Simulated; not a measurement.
# The cost of calculations on CH2AlClO

CH2AlClO (SMILES O=[CH][AlH][Cl]) has 6 atoms, and is taken here as neutral and with spin multiplicity 1. A run at the CCSD(T)/def2-TZVPP level (174 basis functions) needed 2.4 min, on 2 threads of an Arm Neoverse V2. Every run below took under five minutes.

Neighbour distances include: Al–Cl 2.00 Å, Al–C 2.02 Å, C–O 1.22 Å, Al–H 1.67 Å. The geometry need not be a minimum. Single points with forces, computed with an electronic-structure code. Settings: def2-TZVPP (174 functions). Each one ran with 2 threads of an Arm Neoverse V2.
- PBE-D4: 1.8 s; energy −816.80456 hartree, dipole 1.87 D
- r²SCAN-D4: 3.6 s; energy −817.13625 hartree, dipole 1.99 D
- PBE0-D4: 2.5 s; energy −816.86119 hartree, HOMO–LUMO gap 4.37 eV, dipole 2.14 D
- ωB97M-V: 7.5 s; energy −817.17972 hartree, dipole 2.16 D
- CCSD(T) (12 frozen orbitals): 2.4 min; energy −816.11597 hartree, correlation energy −0.70637 hartree

With matching settings and hardware, r²SCAN-D4 took about 2.0 times as long as PBE-D4, ωB97M-V about 4.2 times and CCSD(T) about 81 times.

The CCSD(T) run was launched with `dft run in.yaml --threads 2 --pin off --events-out ev --progress --plain --max-ram 3481MiB`.

Times are wall-clock times, each measured once on a host shared with other jobs, which makes it rough. The program was a development build of December 2026, and later builds may differ in speed. Unless noted, its times include a search for a lower state from other starts. The results hold for the settings shown, and need not be converged.
